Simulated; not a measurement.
# GeSiN2H8O2 at 8 levels of theory: results, times and hardware

GeSiN2H8O2 (SMILES [NH2][GeH2][Si](N)(O)O) has 14 atoms, and is taken here as neutral and with spin multiplicity 1. A run at the CCSD(T)/def2-TZVPP level (326 basis functions) took 9.0 s, on one NVIDIA H100 GPU and 2 threads of an AMD EPYC 7R13 (Zen 3). Every run below took under ten seconds.

Neighbour distances include: Ge–Si 2.39 Å, Ge–N 1.85 Å, Si–O 1.65 Å, Si–N 1.70 Å. Single points, computed with an electronic-structure code. Each run used one NVIDIA H100 GPU and 2 threads of an AMD EPYC 7R13 (Zen 3).

| Method | Basis | Energy (hartree) | Correlation energy (hartree) | HOMO–LUMO gap (eV) | Dipole (D) | Wall time | Notes |
| --- | --- | --- | --- | --- | --- | --- | --- |
| PBE-D4 | def2-TZVPP (326 functions) | −2630.79800 | – | 5.03 | 1.05 | 2.6 s | also forces |
| r²SCAN-D4 | def2-TZVPP (326 functions) | −2631.38755 | – | 5.68 | 1.09 | 2.9 s | also forces |
| B3LYP-D4 | def2-TZVPP (326 functions) | −2631.64183 | – | 6.77 | 1.15 | 2.3 s | also forces |
| PBE0-D4 | def2-TZVPP (326 functions) | −2630.88851 | – | 7.25 | – | 2.3 s |  |
| ωB97X-V | def2-TZVPP (326 functions) | −2631.22966 | – | 11.61 | – | 3.0 s |  |
| B2PLYP | def2-TZVPP (326 functions) | −2630.88114 | – | – | – | 3.1 s | 18 frozen orbitals |
| MP2 | def2-QZVPP (627 functions) | −2629.57622 | −1.63525 | – | – | 6.5 s | 18 frozen orbitals |
| CCSD(T) | def2-TZVPP (326 functions) | −2629.24716 | −1.37079 | – | – | 9.0 s | 18 frozen orbitals |

No ratio to PBE-D4/def2-TZVPP is drawn for the higher levels, because of different settings or a GPU on a shared host.

The CCSD(T)/def2-TZVPP run was launched with `dft run in.yaml --threads 2 --pin off --events-out ev --progress --plain --max-ram 20480MiB --backend cuda --devices 0, --max-vram 18GiB`.

Times are wall-clock times, each measured once on a shared host, where other jobs can slow it. Other jobs may have used the GPU too. The times of the program are those of a development build of December 2026. Unless noted, its times include a search for a lower state from other starts. Results belong to these settings; their convergence is not shown here.
